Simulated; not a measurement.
# CHBF2O: results and run times by method

CHBF2O (SMILES F.[C-2]=[O+][B+]F) has 6 atoms, and is taken here as neutral and with spin multiplicity 1. A run at the r²SCAN-D4/def2-SVP level (75 basis functions) took 1.6 s, on 2 threads of an Intel Xeon at 2.5 GHz (Skylake/Cascade Lake).

Neighbour distances: C–O 1.19 Å, B–F 1.31 Å, B–O 1.34 Å, F–H 0.97 Å. No bond of normal length joins CBFO and HF, which come within 1.71 Å. Single points, computed with an electronic-structure code. Each run used 2 threads of an Intel Xeon at 2.5 GHz (Skylake/Cascade Lake).
- r²SCAN-D4 (def2-SVP, 75 functions; no search from other starts): 1.6 s; energy −337.89635 hartree
- HF (STO-3G, 26 functions): 0.33 s; energy −332.04166 hartree

No cost ratio is given, since the runs differ in settings.

The r²SCAN-D4/def2-SVP run was launched with `dft run input.yaml --threads 2 --pin off --max-ram 4350MiB --events-out events.jsonl --progress --plain --runs-dir runs`.

Each time is the wall time of a single run on a host shared with other jobs, which makes it rough. The times of the program are those of a development build of December 2026. Unless noted, its times include a search for a lower state from other starts. Results belong to these settings; their convergence is not shown here.
